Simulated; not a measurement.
The cost of calculations on C5H12S

C5H12S has 18 atoms, and is taken here with a charge of +1 and with spin multiplicity 2. A run at the CCSD(T)/def2-TZVPP level (365 basis functions) took 1.7 min, on one NVIDIA H100 GPU and 2 threads of an AMD EPYC 7R13 (Zen 3). Every run below took under five minutes.

Neighbour distances: C–S 1.81 Å, C–C 1.52 to 1.53 Å, S–H 1.34 Å, C–H 1.09 Å. Single points, run with an electronic-structure code. Settings: unrestricted. Each one ran with one NVIDIA H100 GPU and 2 threads of an AMD EPYC 7R13 (Zen 3).

Method     Basis                       Energy (hartree)  Correlation energy (hartree)  Wall time  Notes
PBE-D4     def2-TZVPP (365 functions)  −595.27420        –                             15 s
r²SCAN-D4  def2-TZVPP (365 functions)  −595.56852        –                             12 s
B3LYP-D4   def2-TZVPP (365 functions)  −595.76315        –                             5.5 s
PBE0-D4    def2-TZVPP (365 functions)  −595.34099        –                             8.6 s
ωB97M-V    def2-TZVPP (365 functions)  −595.56786        –                             11 s
B2PLYP     def2-TZVPP (365 functions)  −595.38967        –                             10 s       10 frozen orbitals
MP2        def2-QZVPP (715 functions)  −594.76843        −1.09482                      15 s       10 frozen orbitals
CCSD(T)    def2-TZVPP (365 functions)  −594.80221        −1.14922                      1.7 min    10 frozen orbitals

No ratio to PBE-D4/def2-TZVPP is drawn for the higher levels, because of different settings or searches for a lower state.

The CCSD(T)/def2-TZVPP run was launched with:
    dft run in.yaml --threads 2 --pin off --events-out ev --progress --plain --max-ram 32768MiB --backend cuda --devices 0, --max-vram 18GiB

Times are wall-clock times, each measured once on a host shared with other jobs, which makes it rough. Other jobs may have used the GPU too. The program was a development build of December 2026, and later builds may differ in speed. Unless noted, its times include a search for a lower state from other starts. Results belong to these settings; their convergence is not shown here.
